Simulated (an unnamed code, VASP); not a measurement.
# MnAl2B3: results and run times by method

The system is a crystal of composition MnAl2B3. A run at the r²SCAN level (12 atoms, 10×10×4 k mesh) finished in 1.8 min in the unnamed code, on 1 thread of an Intel Xeon 6975P-C (Granite Rapids).

Starting cell: 12 atoms, space group Cmcm, edges of 4.205, 4.205 and 8.919 Å, angles of 90°, 90° and 135°, 9.29 Å³ per atom. Relaxation of cell and atoms, computed with VASP 6.6.1. Further output: populations. Settings: plane waves to 500 eV with PAW (Al, B, Mn_pv); a 10×10×4 k mesh; spin-polarised; PBE. Result: relaxed volume 9.27 Å³/atom, no gap, net moment 2.93 μB.

Another cell: 12 atoms, space group Cmcm, edges of 4.195, 4.195 and 8.919 Å, angles of 90°, 90° and 134.9°, 9.27 Å³ per atom. Single point with forces, stress and populations, computed with the unnamed code. Settings: plane waves to 500 eV with PAW; a 10×10×4 k mesh; spin-polarised. r²SCAN took 1.8 min on 1 thread of an Intel Xeon 6975P-C (Granite Rapids). Result: no gap, pressure 2.8 GPa, largest force 0.542 eV/Å, net moment 5.11 μB.

The forces show that the atoms are well away from equilibrium.

The r²SCAN run was launched with `dft run input.yaml --threads 1 --pin off --max-ram 2560MiB --backend cpu --events-out ev --progress --plain --runs-dir out`.

Times are wall-clock times, each measured once on a shared host, where other jobs can slow it. The unnamed code was a development build of December 2026, and later builds may differ in speed. With spin, its times can include a search for a lower state. Some runs may not have reached the lowest state. Results belong to these settings; their convergence is not shown here.
